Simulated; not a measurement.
# C2HCl2Si at 11 levels of theory: results, times and hardware

C2HCl2Si has 6 atoms, and is taken here with a charge of +1 and with spin multiplicity 1. A run at the CCSD(T)/def2-SVP level (87 basis functions) took 2.6 s, on 1 thread of an Arm Neoverse V2. Every run below took under a minute.

Neighbour distances: Si–Cl 1.96 Å, Si–C 1.75 Å, C–C 1.22 Å, C–H 1.09 Å. Single points, run with an electronic-structure code. Settings: def2-SVP (87 functions). Each one ran with 1 thread of an Arm Neoverse V2.

| Method | Energy (hartree) | Correlation energy (hartree) | Wall time | Notes |
| --- | --- | --- | --- | --- |
| BLYP | −1285.95363 | – | 1.6 s |  |
| PBE | −1285.36237 | – | 1.4 s |  |
| r²SCAN | −1285.85312 | – | 3.9 s |  |
| HF | −1283.55338 | – | 0.70 s |  |
| B3LYP | −1286.02675 | – | 2.0 s |  |
| PBE0-D4 | −1285.46917 | – | 2.0 s |  |
| ωB97M-V | −1285.90365 | – | 9.9 s |  |
| B2PLYP | −1285.48952 | – | 3.6 s | 17 frozen orbitals |
| MP2 | −1284.13890 | −0.58552 | 1.0 s | 17 frozen orbitals |
| RPA@PBE | −1284.44568 | −0.93757 | 2.5 s | 17 frozen orbitals |
| CCSD(T) | −1284.19791 | −0.64453 | 2.6 s | 17 frozen orbitals |

With matching settings and hardware, B2PLYP took about 2.5 times as long as PBE, MP2 about 0.72 times and RPA@PBE about 1.8 times. A ratio under one can come from fewer iterations or a quieter host. No ratio to PBE is drawn for CCSD(T), since the runs differ in settings. MP2 gives 91 % of the correlation energy of CCSD(T).

The CCSD(T) run was launched with `dft run in.yaml --threads 1 --pin off --max-ram 3480MiB --events-out events.jsonl --progress --plain --runs-dir runs`.

Each time is the wall time of a single run on a shared host, where other jobs can slow it. The times of the program are those of a development build of December 2026. Unless noted, its times include a search for a lower state from other starts. Results belong to these settings; their convergence is not shown here.
